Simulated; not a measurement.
# AlSi2PH6 at 2 levels of theory: results, times and hardware

AlSi2PH6 (SMILES [SiH2]=[P][AlH][SiH3]) has 10 atoms, and is taken here as neutral and with spin multiplicity 1. A run at the r²SCAN-D4/def2-SVP level (102 basis functions) finished in 1.3 s, on 2 threads of an Intel Xeon 6975P-C (Granite Rapids). Every run below took under ten seconds.

Neighbour distances include: Si–P 2.10 Å, Al–P 2.31 Å, Al–Si 2.43 Å, Si–H 1.47 to 1.48 Å. Single points, computed with an electronic-structure code. Each one ran with 2 threads of an Intel Xeon 6975P-C (Granite Rapids).

| Method | Basis | Energy (hartree) | HOMO–LUMO gap (eV) | Wall time | Notes |
| --- | --- | --- | --- | --- | --- |
| r²SCAN-D4 | def2-SVP (102 functions) | −1165.87044 | 3.30 | 1.3 s | no search from other starts |
| HF | STO-3G (42 functions) | −1150.55216 | – | 0.14 s |  |

No cost ratio is given, since the runs differ in settings.

The r²SCAN-D4/def2-SVP run was launched with `dft run input.yaml --threads 2 --pin off --max-ram 4350MiB --events-out events.jsonl --progress --plain --runs-dir runs`.

Times are wall-clock times, each measured once on a host shared with other jobs, which makes it rough. The program was a development build of December 2026, and later builds may differ in speed. Unless noted, its times include a search for a lower state from other starts. Results belong to these settings; their convergence is not shown here.
